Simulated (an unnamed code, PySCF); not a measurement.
# C4H5BCl2 at 6 levels of theory: results, times and hardware

C4H5BCl2 (SMILES CC1=CC1B(Cl)Cl) has 12 atoms, and is taken here as neutral and with spin multiplicity 1. An NMR calculation at the B97-2/pcSseg-1 level (158 basis functions) took 15 s in PySCF, on 1 thread of an Arm Neoverse V2.

Neighbour distances: B–Cl 1.76 Å, C–C 1.29 to 1.53 Å, B–C 1.54 Å, C–H 1.09 to 1.10 Å. NMR calculations, run with PySCF 2.14.0 (with in-house routines). Settings: pcSseg-1 (158 functions); density fitting. Each run used 1 thread of an Arm Neoverse V2.
- BP86: 19 s; mean C shielding 113.6 ppm, mean H shielding 28.39 ppm, HOMO–LUMO gap 4.14 eV
- PBE: 19 s; mean C shielding 113.9 ppm, mean H shielding 28.33 ppm, HOMO–LUMO gap 4.12 eV
- B97-2: 15 s; mean C shielding 119.7 ppm, mean H shielding 28.50 ppm, HOMO–LUMO gap 5.95 eV
- WP04: 15 s; mean C shielding 107.4 ppm, mean H shielding 28.74 ppm, HOMO–LUMO gap 5.37 eV
- mPW1PW91: 15 s; mean C shielding 118.0 ppm, mean H shielding 28.43 ppm, HOMO–LUMO gap 6.21 eV

On like hardware and at like settings, mPW1PW91 took about 0.78 times as long as PBE. A ratio under one can come from fewer iterations or a quieter host.

Another geometry was used too. Neighbour distances: B–Cl 1.72 to 1.73 Å, C–C 1.29 to 1.54 Å, B–C 1.54 Å, C–H 1.06 to 1.09 Å. Single point, computed with the unnamed code. Settings: def2-SVP (131 functions); no search from other starts. r²SCAN-D4 result: energy −1100.10932 hartree.

The r²SCAN-D4/def2-SVP run was launched with `dft run input.yaml --threads 4 --pin off --max-ram 7830MiB --events-out events.jsonl --progress --plain --runs-dir runs`.

Each time is the wall time of a single run on a shared host, where other jobs can slow it. The unnamed code was a development build of December 2026. The results hold for the settings shown, and need not be converged.
